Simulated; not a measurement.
# Al5S6: results and run times by method

Al5S6 has 11 atoms, and is taken here as neutral and with spin multiplicity 2. A run at the PBE0-D4/def2-TZVP level (407 basis functions) took 84 s, on 4 threads of an AMD EPYC 7B13 (Zen 3).

Neighbour distances: Al–S 2.00 to 2.37 Å, Al–Al 2.76 to 2.80 Å. Single points, run with an electronic-structure code. Settings: def2-TZVP (407 functions); unrestricted; no search from other starts. Hardware for each run: 4 threads of an AMD EPYC 7B13 (Zen 3).

| Method | Energy (hartree) | Wall time | Notes |
| --- | --- | --- | --- |
| BLYP-D4 | −3601.90146 | 19 s | started from an earlier run |
| PBE-D4 | −3600.17834 | 20 s | started from an earlier run |
| PBE0-D4 | −3600.46344 | 84 s |  |

No ratio to PBE-D4 is drawn for PBE0-D4, since the runs differ in settings.

The PBE0-D4 run was launched with `dft run in.yaml --threads 4 --pin off --events-out ev --progress --plain --max-ram 6963MiB`.

Times are wall-clock times, each measured once on a shared host, where other jobs can slow it. The program was a development build of December 2026, and later builds may differ in speed. The results hold for the settings shown, and need not be converged.
